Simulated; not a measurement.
# What PBE and r²SCAN cost for Sn2P2O7

The system is a periodic cell of composition Sn2P2O7. A run at the r²SCAN level (22 atoms, 4×4×3 k mesh) needed 2.3 min, on 1 thread of an Arm Neoverse V1.

Cell: 22 atoms, space group C2/c, edges of 5.997, 5.997 and 9.536 Å, angles of 95.9°, 95.9° and 107.6°, 14.63 Å³ per atom. Single points with forces, stress, populations and field gradients, run with an electronic-structure code. Settings: a 4×4×3 k mesh; no spin polarisation. Each one ran with 1 thread of an Arm Neoverse V1.
- PBE (plane waves to 420 eV with PAW; also fields on a grid): 72 s; gap 2.74 eV, pressure 0.5 GPa, largest force 0.166 eV/Å
- r²SCAN (plane waves to 500 eV with PAW): 2.3 min; gap 3.06 eV, pressure −4.4 GPa, largest force 0.690 eV/Å

No ratio is drawn from the two times, since the runs differ in settings.

The r²SCAN run was launched with `dft run input.yaml --threads 1 --pin off --max-ram 2560MiB --backend cpu --events-out ev --progress --plain --runs-dir out`.

Times are wall-clock times, each measured once on a host shared with other jobs, which makes it rough. The program was a development build of December 2026, and later builds may differ in speed. Gaps are read on the k mesh, which can miss the band edges. The results hold for the settings shown, and need not be converged.
